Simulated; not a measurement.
# The cost of calculations on Sn20H28

Sn20H28 has 48 atoms, and is taken here as neutral and with spin multiplicity 3, which need not be its ground state. A run at the PBE0-D4/def2-SVP level (660 basis functions) needed 25 s, on one NVIDIA H100 GPU and 4 threads of an AMD EPYC 7R13 (Zen 3).

Neighbour distances: Sn–Sn 2.81 to 2.83 Å, Sn–H 1.74 to 1.75 Å. Single points, computed with an electronic-structure code. Settings: def2-SVP (660 functions); unrestricted; no search from other starts; density fitting; core potential. Each run used one NVIDIA H100 GPU and 4 threads of an AMD EPYC 7R13 (Zen 3).
- PBE-D4 (started from an earlier run): 13 s; energy −4303.06337 hartree
- PBE0-D4: 25 s; energy −4303.28746 hartree

No cost ratio is given, since the runs differ in settings.

The PBE0-D4 run was launched with `dft run in.yaml --threads 4 --pin off --events-out ev --progress --plain --max-ram 46080MiB --backend cuda --devices 0, --max-vram 37GiB`.

Times are wall-clock times, each measured once on a host shared with other jobs, which makes it rough. Other jobs may have used the GPU too. The program was a development build of December 2026, and later builds may differ in speed. The results hold for the settings shown, and need not be converged.
